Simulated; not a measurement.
# CH5ClFSi: results and run times by method

CH5ClFSi has 9 atoms, and is taken here with a charge of −1 and with spin multiplicity 1. A run at the CCSD(T)/def2-TZVPPD level (261 basis functions) took 2.8 min, on 4 threads of an Intel Xeon at 2.5 GHz. Every run below took under five minutes.

Neighbour distances include: Si–F 1.76 Å, C–Cl 1.81 Å, Si–C 1.94 Å, Si–H 1.51 to 1.56 Å. The geometry need not be a minimum. Single points, run with an electronic-structure code. Each one ran with 4 threads of an Intel Xeon at 2.5 GHz.

| Method | Basis | Energy (hartree) | Correlation energy (hartree) | HOMO–LUMO gap (eV) | Wall time | Notes |
| --- | --- | --- | --- | --- | --- | --- |
| LDA | def2-TZVPPD (261 functions) | −887.12694 | – | – | 3.4 s |  |
| PBE-D4 | def2-TZVPPD (261 functions) | −890.32041 | – | – | 5.5 s |  |
| B97M-V | def2-TZVPPD (261 functions) | −890.58039 | – | – | 12 s |  |
| r²SCAN-D4 | def2-TZVPPD (261 functions) | −890.68460 | – | – | 6.5 s |  |
| HF | STO-3G (33 functions) | −878.34362 | – | – | 0.25 s |  |
| B3LYP-D4 | def2-TZVPPD (261 functions) | −890.86391 | – | – | 6.0 s |  |
| PBE0-D4 | def2-TZVPPD (261 functions) | −890.39090 | – | 5.54 | 6.0 s |  |
| ωB97M-V | def2-TZVPPD (261 functions) | −890.70836 | – | – | 14 s |  |
| PBE-QIDH | def2-TZVPPD (261 functions) | −890.20310 | – | – | 11 s | 12 frozen orbitals |
| MP2 | def2-QZVPPD (449 functions) | −889.65273 | −0.85164 | – | 40 s | 12 frozen orbitals |
| RPA@PBE | def2-TZVPPD (261 functions) | −890.02462 | −1.30901 | – | 8.6 s | 12 frozen orbitals |
| CCSD(T) | def2-TZVPPD (261 functions) | −889.63877 | −0.86505 | – | 2.8 min | 12 frozen orbitals |

With matching settings and hardware, PBE-QIDH/def2-TZVPPD took about 2.0 times as long as PBE-D4/def2-TZVPPD, RPA@PBE/def2-TZVPPD about 1.5 times and CCSD(T)/def2-TZVPPD about 30 times. No ratio to PBE-D4/def2-TZVPPD is drawn for MP2/def2-QZVPPD, since the runs differ in settings.

The CCSD(T)/def2-TZVPPD run was launched with `dft run in.yaml --threads 4 --pin off --events-out ev --progress --plain --max-ram 9574MiB`.

Each time is the wall time of a single run on a shared host, where other jobs can slow it. The times of the program are those of a development build of December 2026. Unless noted, its times include a search for a lower state from other starts. The results hold for the settings shown, and need not be converged.
